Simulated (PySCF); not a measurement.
# Timings for C4H4F2O: OLYP and PBE0

C4H4F2O (SMILES FC1=C(F)OCC1) has 11 atoms, and is taken here as neutral and with spin multiplicity 1. An NMR calculation at the PBE0/aug-pcSseg-1 level (218 basis functions) finished in 38 s in PySCF, on 1 thread of an Intel Xeon Platinum 8488C (Sapphire Rapids).

Neighbour distances: C–F 1.32 to 1.34 Å, C–O 1.35 to 1.43 Å, C–C 1.33 to 1.54 Å, C–H 1.09 Å. NMR calculations, run with PySCF 2.14.0 (with in-house routines). Settings: density fitting. Each run used 1 thread of an Intel Xeon Platinum 8488C (Sapphire Rapids).

| Method | Basis | Mean C shielding (ppm) | Mean H shielding (ppm) | HOMO–LUMO gap (eV) | Wall time | Notes |
| --- | --- | --- | --- | --- | --- | --- |
| OLYP | 6-31G (71 functions) | 109.5 | 29.21 | 5.15 | 16 s |  |
| PBE0 | aug-pcSseg-1 (218 functions) | 91.2 | 27.63 | 6.27 | 38 s | continuum solvent, tetrahydrofuran |

No cost ratio is given, since the runs differ in settings.

Times are wall-clock times, each measured once on a host shared with other jobs, which makes it rough. Results belong to these settings; their convergence is not shown here.
